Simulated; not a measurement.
# Timings for C2H6BrSb: PBE, PBE0 and more

C2H6BrSb has 10 atoms, and is taken here with a charge of −1 and with spin multiplicity 2. A run at the PBE0-D4/def2-TZVPD level (241 basis functions) finished in 16 s, on 4 threads of an Arm Neoverse V1, building on an earlier run.

Neighbour distances: Sb–Br 2.57 Å, C–Sb 2.19 Å, C–H 1.10 Å. Single points, computed with an electronic-structure code. Settings: def2-TZVPD (241 functions); unrestricted; no search from other starts; core potential; started from an earlier run. Each run used 4 threads of an Arm Neoverse V1.

| Method | Energy (hartree) | Wall time |
| --- | --- | --- |
| PBE-D4 | −2893.81652 | 7.5 s |
| r²SCAN-D4 | −2894.34433 | 18 s |
| PBE0-D4 | −2893.92897 | 16 s |

No ratio to PBE-D4 is drawn for r²SCAN-D4 or PBE0-D4, because of a start from an earlier run. The highest filled level lies above zero in at least one run, where the extra charge is then held only by the finite basis.

The PBE0-D4 run was launched with `dft run in.yaml --threads 4 --pin off --events-out ev --progress --plain --max-ram 3916MiB`.

Times are wall-clock times, each measured once on a shared host, where other jobs can slow it. The times of the program are those of a development build of December 2026. The results hold for the settings shown, and need not be converged.
